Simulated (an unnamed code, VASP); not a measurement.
Timings for Sr8Ti7CdO24: HSE06 and more

The system is a supercell of composition Sr8Ti7CdO24. A run at the HSE06 level (40 atoms, 1×1×1 shifted k mesh) needed 99 s in the unnamed code, on 7 threads of an Arm Neoverse V2.

Cell: 40 atoms, edges of 7.783 Å, angles of 90°, 11.79 Å³ per atom. Single points with forces, populations and analysis of states, computed with the unnamed code. Settings: a 1×1×1 shifted k mesh; no spin polarisation; symmetry off. Hardware for each run: 7 threads of an Arm Neoverse V2.

Method  Basis        Gap (eV)  Largest force (eV/Å)  Wall time
r²SCAN  PAW, 500 eV  0.11      0.120                 16 s
HSE06   PAW, 420 eV  0.64      0.193                 99 s

No ratio is drawn from the two times, since the runs differ in settings. At one k point in this cell, the results of HSE06 may be off.

Cell: 40 atoms, edges of 7.783 Å, angles of 90°, 11.79 Å³ per atom. Its atoms' positions may differ from those above. Single point with forces, stress, populations and fields on a grid, run with VASP 6.6.1. Settings: plane waves to 520 eV with PAW (Cd, O, Sr_sv, Ti_sv); a 1×1×1 shifted k mesh; spin-polarised; symmetry off; PBEsol. Result: gap 0.36 eV, pressure 4.6 GPa, largest force 0.175 eV/Å, net moment 1.94 μB.

The HSE06 run was launched with:
    dft run in.yaml --threads 7 --pin off --max-ram 13300MiB --runs-dir r --events-out ev --progress --plain

Each time is the wall time of a single run on a shared host, where other jobs can slow it. The unnamed code was a development build of December 2026, and later builds may differ in speed. Gaps lie between the cell's highest filled and lowest empty level on the k mesh. The 1×1×1 mesh is coarse, and a denser one would cost more. Results belong to these settings; their convergence is not shown here.
